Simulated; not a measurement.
# C6H10F2 at 2 levels of theory: results, times and hardware

C6H10F2 (SMILES CC(F)=C(C)C(C)F) has 18 atoms, and is taken here as neutral and with spin multiplicity 1. A run at the r²SCAN-D4/def2-SVP level (162 basis functions) finished in 2.5 s, on 4 threads of an Arm Neoverse V1. Every run below took under ten seconds.

Neighbour distances: C–F 1.37 to 1.38 Å, C–C 1.33 to 1.53 Å, C–H 1.08 to 1.10 Å. Single points, run with an electronic-structure code. Each one ran with 4 threads of an Arm Neoverse V1.

| Method | Basis | Energy (hartree) | Wall time | Notes |
| --- | --- | --- | --- | --- |
| r²SCAN-D4 | def2-SVP (162 functions) | −433.77379 | 2.5 s | no search from other starts |
| HF | STO-3G (50 functions) | −426.31419 | 0.24 s |  |

No cost ratio is given, since the runs differ in settings.

The r²SCAN-D4/def2-SVP run was launched with `dft run input.yaml --threads 4 --pin off --max-ram 7830MiB --events-out events.jsonl --progress --plain --runs-dir runs`.

Times are wall-clock times, each measured once on a shared host, where other jobs can slow it. The times of the program are those of a development build of December 2026. Unless noted, its times include a search for a lower state from other starts. Results belong to these settings; their convergence is not shown here.
